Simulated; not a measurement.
# The cost of calculations on CH4BrNOSi

CH4BrNOSi has 9 atoms, and is taken here as neutral and with spin multiplicity 1. A run at the CCSD(T)/def2-TZVPP level (239 basis functions) needed 4.0 min, on 4 threads of an Arm Neoverse V1. Every run below took under five minutes.

Neighbour distances include: Si–Br 2.22 Å, Si–O 1.66 Å, Si–N 1.71 Å, Si–C 2.21 Å. Single points, computed with an electronic-structure code. Each one ran with 4 threads of an Arm Neoverse V1.

| Method | Basis | Energy (hartree) | Correlation energy (hartree) | HOMO–LUMO gap (eV) | Dipole (D) | Wall time | Notes |
| --- | --- | --- | --- | --- | --- | --- | --- |
| LDA | def2-TZVPP (239 functions) | −3028.24440 | – | 4.97 | – | 1.6 s |  |
| revPBE-D4 | def2-TZVPP (239 functions) | −3033.98814 | – | 5.16 | – | 2.6 s |  |
| B97M-V | def2-TZVPP (239 functions) | −3033.73555 | – | 5.76 | – | 13 s |  |
| r²SCAN-D4 | def2-TZVPP (239 functions) | −3034.17624 | – | 5.74 | 2.02 | 6.5 s | also forces |
| CAM-B3LYP-D4 | def2-TZVPP (239 functions) | −3034.37437 | – | 9.84 | – | 4.9 s |  |
| HSE06-D4 | def2-TZVPP (239 functions) | −3033.69216 | – | 6.61 | – | 4.4 s |  |
| PBE0-D4 | def2-TZVPP (239 functions) | −3033.70277 | – | 7.39 | – | 4.1 s |  |
| B2PLYP | def2-TZVPP (239 functions) | −3033.67554 | – | – | – | 7.5 s | 17 frozen orbitals |
| MP2 | def2-QZVPP (450 functions) | −3032.46384 | −1.36589 | – | – | 24 s | 17 frozen orbitals |
| RPA@PBE | def2-TZVPP (239 functions) | −3032.51682 | −1.55158 | – | – | 6.5 s | 17 frozen orbitals |
| CCSD(T) | def2-TZVPP (239 functions) | −3032.08981 | −1.05867 | – | – | 4.0 min | 17 frozen orbitals |

With matching settings and hardware, B2PLYP/def2-TZVPP took about 4.8 times as long as LDA/def2-TZVPP, RPA@PBE/def2-TZVPP about 4.2 times and CCSD(T)/def2-TZVPP about 150 times. No ratio to LDA/def2-TZVPP is drawn for r²SCAN-D4/def2-TZVPP or MP2/def2-QZVPP, since the runs differ in settings.

The CCSD(T)/def2-TZVPP run was launched with `dft run in.yaml --threads 4 --pin off --events-out ev --progress --plain --max-ram 10444MiB`.

Each time is the wall time of a single run on a shared host, where other jobs can slow it. The program was a development build of December 2026, and later builds may differ in speed. Unless noted, its times include a search for a lower state from other starts. The results hold for the settings shown, and need not be converged.
